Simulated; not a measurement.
# Timings for C3H5B: PBE and PBE0

C3H5B (SMILES CC1=BC1) has 9 atoms, and is taken here as neutral and with spin multiplicity 1. A geometry optimisation at the PBE0-D4/def2-TZVP level (154 basis functions) needed 61 s, on 2 threads of an Arm Neoverse V2. Every run below took under five minutes.

Neighbour distances at the start: C–C 1.46 to 1.69 Å, B–C 1.36 to 1.50 Å, C–H 1.09 Å. Geometry optimisations, computed with an electronic-structure code.

| Method | Basis | Energy (hartree) | Dipole (D) | Wall time | Hardware | Notes |
| --- | --- | --- | --- | --- | --- | --- |
| PBE-D4 | STO-3G (25 functions) | −140.09900 | 0.51 | 31 s | 1 thread, Arm Neoverse V2 | unrestricted |
| PBE0-D4 | def2-TZVP (154 functions) | −141.90419 | 0.89 | 61 s | 2 threads, Arm Neoverse V2 |  |

No ratio is drawn from the two times, since the runs differ in hardware and settings.

The PBE0-D4/def2-TZVP run was launched with `dft run in.yaml --threads 2 --pin off --events-out ev --progress --plain --max-ram 4352MiB`.

Each time is the wall time of a single run on a host shared with other jobs, which makes it rough. The times of the program are those of a development build of December 2026. Unless noted, its times include a search for a lower state from other starts. Results belong to these settings; their convergence is not shown here.
